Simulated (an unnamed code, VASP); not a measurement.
The cost of calculations on Rb3TlBr6

The system is a crystal of composition Rb3TlBr6. A relaxation of cell and atoms at the r²SCAN+rVV10 level (10 atoms, 4×4×4 k mesh) took 2.5 min in the unnamed code, on 4 threads of an Arm Neoverse N1.

Starting cell: 10 atoms, space group I4/mmm, edges of 8.567 Å, angles of 120.5°, 120.5° and 89.2°, 44.13 Å³ per atom. Relaxation of cell and atoms, run with the unnamed code. Further output: fields on a grid. Settings: plane waves to 500 eV with PAW; a 4×4×4 k mesh; no spin polarisation. r²SCAN+rVV10 took 2.5 min on 4 threads of an Arm Neoverse N1. Result: relaxed volume 44.34 Å³/atom, gap 0.93 eV.

The cell is the same as at the start above. Single point with forces, stress and fields on a grid, computed with VASP 6.6.1. Settings: plane waves to 500 eV with PAW (Br, Rb_sv, Tl_d); a 4×4×4 k mesh; no spin polarisation; PBEsol with 1 MPI rank on an Intel Xeon (Emerald Rapids). Result: gap 0.52 eV, pressure 0.0 GPa, largest force 0.008 eV/Å.

The r²SCAN+rVV10 run was launched with:
    dft run input.yaml --threads 4 --pin off --max-ram 4608MiB --backend cpu --events-out ev --progress --plain --runs-dir out

Times are wall-clock times, each measured once on a host shared with other jobs, which makes it rough. The unnamed code was a development build of December 2026, and later builds may differ in speed. Gaps are read on the k mesh, which can miss the band edges. The results hold for the settings shown, and need not be converged.
